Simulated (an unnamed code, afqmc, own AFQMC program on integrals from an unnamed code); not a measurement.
# The cost of calculations on B2SiH

B2SiH has 4 atoms, and is taken here as neutral and with spin multiplicity 4, which need not be its ground state. A run at the CCSDT(Q)/cc-pVTZ level (108 basis functions) needed 59 s in the unnamed code, on one NVIDIA H100 GPU and 2 threads of an AMD EPYC 7R13 (Zen 3).

Neighbour distances: B–Si 2.00 Å, B–B 1.58 Å, B–H 1.21 Å. Single points, computed with the unnamed code. Settings: unrestricted.

| Method | Basis | Energy (hartree) | Correlation energy (hartree) | Wall time | Hardware | Notes |
| --- | --- | --- | --- | --- | --- | --- |
| PBE | cc-pVTZ (108 functions) | −339.32496 | – | 7.0 s | 1 × NVIDIA H100 + 2 threads, AMD EPYC 7R13 (Zen 3) |  |
| r²SCAN | cc-pVTZ (108 functions) | −339.49894 | – | 8.0 s | 1 × NVIDIA H100 + 2 threads, AMD EPYC 7R13 (Zen 3) |  |
| HF | cc-pVTZ (108 functions) | −338.69654 | – | 11 s | 1 thread, AMD EPYC 7R13 (Zen 3) |  |
| B3LYP | cc-pVTZ (108 functions) | −339.58154 | – | 6.0 s | 1 × NVIDIA H100 + 2 threads, AMD EPYC 7R13 (Zen 3) |  |
| PBE0 | cc-pVTZ (108 functions) | −339.36090 | – | 6.0 s | 1 × NVIDIA H100 + 2 threads, AMD EPYC 7R13 (Zen 3) |  |
| ωB97M-V | cc-pVTZ (108 functions) | −339.50307 | – | 11 s | 1 × NVIDIA H100 + 2 threads, AMD EPYC 7R13 (Zen 3) |  |
| B2PLYP | cc-pVTZ (108 functions) | −339.37724 | – | 4.7 s | 1 × NVIDIA H100 + 2 threads, AMD EPYC 7R13 (Zen 3) | 7 frozen orbitals |
| MP2 | cc-pVDZ (51 functions) | −338.85709 | −0.17860 | 4.2 s | 1 thread, Arm Neoverse V2 | no frozen orbitals |
| RPA@PBE | cc-pVTZ (108 functions) | −339.12686 | −0.46786 | 8.0 s | 1 × NVIDIA H100 + 2 threads, AMD EPYC 7R13 (Zen 3) | 7 frozen orbitals |
| CCSD(T) | cc-pVTZ (108 functions) | −338.96278 | −0.26623 | 25 s | 1 × NVIDIA H100 + 2 threads, AMD EPYC 7R13 (Zen 3) | 7 frozen orbitals |
| CCSDT(Q) | cc-pVTZ (108 functions) | −338.96618 | −0.26963 | 59 s | 1 × NVIDIA H100 + 2 threads, AMD EPYC 7R13 (Zen 3) | 7 frozen orbitals |
| CCSDTQ | STO-3G (20 functions) | −334.76285 | −0.10374 | 27 s | 1 thread, Arm Neoverse V2 | 7 frozen orbitals |

No ratio to PBE/cc-pVTZ is drawn for the higher levels, because of different hardware or settings or searches for a lower state. CCSDT(Q)/cc-pVTZ lies 3.40 millihartree below CCSD(T)/cc-pVTZ. The T1 diagnostic reaches 0.054, so coupled cluster is less dependable here than usual.

The geometry is the same as above. Single point, run with afqmc (an in-house AFQMC program). Settings: cc-pVDZ (51 functions); unrestricted; 11 correlated electrons; integrals made beforehand. AFQMC/CISD (phaseless, with the CISD trial state; statistical error 0.50 millihartree) result: energy −338.90360 hartree.

Another geometry was used too. Neighbour distances: B–Si 2.03 Å, B–B 1.58 Å, B–H 1.21 Å. The geometry need not be a minimum. Single points, run with the unnamed code. Each run used 1 thread of an Arm Neoverse V2.

| Method | Basis | Energy (hartree) | Wall time | Notes |
| --- | --- | --- | --- | --- |
| PBE | cc-pVDZ (51 functions) | −339.30494 | 4.3 s | unrestricted |
| SC-NEVPT2(3,5) | STO-3G (20 functions) | −334.72467 | 0.54 s | frozen core; restricted open-shell; also forces |

No cost ratio is given, since the runs differ in settings.

The CCSDT(Q)/cc-pVTZ run was launched with `dft run in.yaml --threads 2 --pin off --events-out ev --progress --plain --max-ram 24576MiB --backend cuda --devices 0, --max-vram 18GiB`.

Times are wall-clock times, each measured once on a shared host, where other jobs can slow it. Other jobs may have used the GPU too. The unnamed code was a development build of December 2026, and later builds may differ in speed. Unless noted, its times include a search for a lower state from other starts. Results belong to these settings; their convergence is not shown here.
